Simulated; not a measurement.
# Timings for C3H11BSe: r²SCAN and PBE0

C3H11BSe (SMILES CC[BH-](C)[SeH2+]) has 16 atoms, and is taken here as neutral and with spin multiplicity 3, which need not be its ground state. A run at the PBE0/def2-SVPD level (209 basis functions) finished in 34 s, on 2 threads of an Arm Neoverse V2. Every run below took under a minute.

Neighbour distances include: B–Se 2.29 Å, C–C 1.53 Å, B–C 1.60 to 1.61 Å, Se–H 1.47 Å. Single point, computed with an electronic-structure code. Settings: def2-SVPD (209 functions); unrestricted. PBE0 took 34 s on 2 threads of an Arm Neoverse V2. Result: energy −2546.27321 hartree.

Another geometry was used too. Neighbour distances include: B–Se 2.35 Å, C–C 1.54 Å, B–C 1.60 to 1.61 Å, Se–H 1.47 Å. Single point, computed with an electronic-structure code. Settings: def2-SVP (143 functions); unrestricted; no search from other starts. r²SCAN-D4 took 6.6 s on 2 threads of an Arm Neoverse V2. Result: energy −2546.63357 hartree.

The PBE0/def2-SVPD run was launched with `dft run input.yaml --threads 2 --pin off --max-ram 6090MiB --events-out events.jsonl --progress --plain --runs-dir runs`.

Each time is the wall time of a single run on a shared host, where other jobs can slow it. The program was a development build of December 2026, and later builds may differ in speed. Unless noted, its times include a search for a lower state from other starts. The results hold for the settings shown, and need not be converged.
